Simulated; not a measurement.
# What HF and r²SCAN cost for BeAlBSiH4

BeAlBSiH4 has 8 atoms, and is taken here as neutral and with spin multiplicity 1. A run at the r²SCAN-D4/def2-SVP level (79 basis functions) finished in 3.6 s, on 1 thread of an Arm Neoverse V2. Every run below took under ten seconds.

Neighbour distances include: Al–Si 2.39 Å, Al–B 2.10 Å, Be–Al 2.36 Å, Be–B 1.82 Å. Single points, run with an electronic-structure code. Each one ran with 1 thread of an Arm Neoverse V2.
- r²SCAN-D4 (def2-SVP, 79 functions; no search from other starts): 3.6 s; energy −573.44766 hartree
- HF (STO-3G, 32 functions): 0.18 s; energy −565.51778 hartree

No ratio is drawn from the two times, since the runs differ in settings.

The r²SCAN-D4/def2-SVP run was launched with `dft run input.yaml --threads 1 --pin off --max-ram 2610MiB --events-out events.jsonl --progress --plain --runs-dir runs`.

Each time is the wall time of a single run on a shared host, where other jobs can slow it. The times of the program are those of a development build of December 2026. Unless noted, its times include a search for a lower state from other starts. Results belong to these settings; their convergence is not shown here.
